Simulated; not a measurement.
# What r²SCAN and PBE0 cost for C8H6Si

C8H6Si (SMILES C#C[Si]1(C#C)C=CC=C1) has 15 atoms, and is taken here as neutral and with spin multiplicity 3, which need not be its ground state. A run at the PBE0/def2-SVPD level (232 basis functions) took 50 s, on 2 threads of an Intel Xeon at 2.5 GHz (Skylake/Cascade Lake). Every run below took under a minute.

Neighbour distances: Si–C 1.83 to 1.87 Å, C–C 1.22 to 1.48 Å, C–H 1.08 to 1.10 Å. Single point, run with an electronic-structure code. Settings: def2-SVPD (232 functions); unrestricted. PBE0 took 50 s on 2 threads of an Intel Xeon at 2.5 GHz (Skylake/Cascade Lake). Result: energy −596.90116 hartree.

Another geometry was used too. Neighbour distances: Si–C 1.85 to 1.89 Å, C–C 1.20 to 1.46 Å, C–H 1.05 to 1.08 Å. Single point, computed with an electronic-structure code. Settings: def2-SVP (160 functions); unrestricted; no search from other starts. r²SCAN-D4 took 15 s on 2 threads of an Intel Xeon at 2.5 GHz (Skylake/Cascade Lake). Result: energy −597.17419 hartree.

The PBE0/def2-SVPD run was launched with `dft run input.yaml --threads 2 --pin off --max-ram 5220MiB --events-out events.jsonl --progress --plain --runs-dir runs`.

Times are wall-clock times, each measured once on a shared host, where other jobs can slow it. The times of the program are those of a development build of December 2026. Unless noted, its times include a search for a lower state from other starts. Results belong to these settings; their convergence is not shown here.
